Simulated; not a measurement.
NaBF4: results and run times by method

The system is a crystal of composition NaBF4. A relaxation of cell and atoms at the r²SCAN+rVV10 level (6 atoms, 8×8×8 k mesh) finished in 38 s, on 2 threads of an Intel Xeon Platinum 8488C (Sapphire Rapids). Every run below took under five minutes.

Starting cell: 6 atoms, space group R-3m, edges of 4.878 Å, angles of 47.7°, 9.68 Å³ per atom. Relaxation of cell and atoms, run with an electronic-structure code. Settings: plane waves to 500 eV with PAW; an 8×8×8 k mesh; no spin polarisation. r²SCAN+rVV10 took 38 s on 2 threads of an Intel Xeon Platinum 8488C (Sapphire Rapids). Result: relaxed volume 9.43 Å³/atom, gap 5.06 eV.

Starting cell: 6 atoms, space group P1, edges of 4.891, 4.921 and 4.862 Å, angles of 47.7°, 48.4° and 46.3°, 9.69 Å³ per atom. Relaxation of cell and atoms, run with an electronic-structure code. Further output: fields on a grid. Settings: plane waves to 420 eV with PAW; a 6×6×6 k mesh; no spin polarisation. PBEsol took 3.8 min on 2 threads of an Intel Xeon Platinum 8488C (Sapphire Rapids). Result: relaxed volume 12.01 Å³/atom, gap 7.79 eV.

The r²SCAN+rVV10 run was launched with:
    dft run input.yaml --threads 2 --pin off --max-ram 2211MiB --backend cpu --events-out ev --progress --plain --runs-dir out

Times are wall-clock times, each measured once on a host shared with other jobs, which makes it rough. The times of the program are those of a development build of December 2026. Gaps are read on the k mesh, which can miss the band edges. The results hold for the settings shown, and need not be converged.
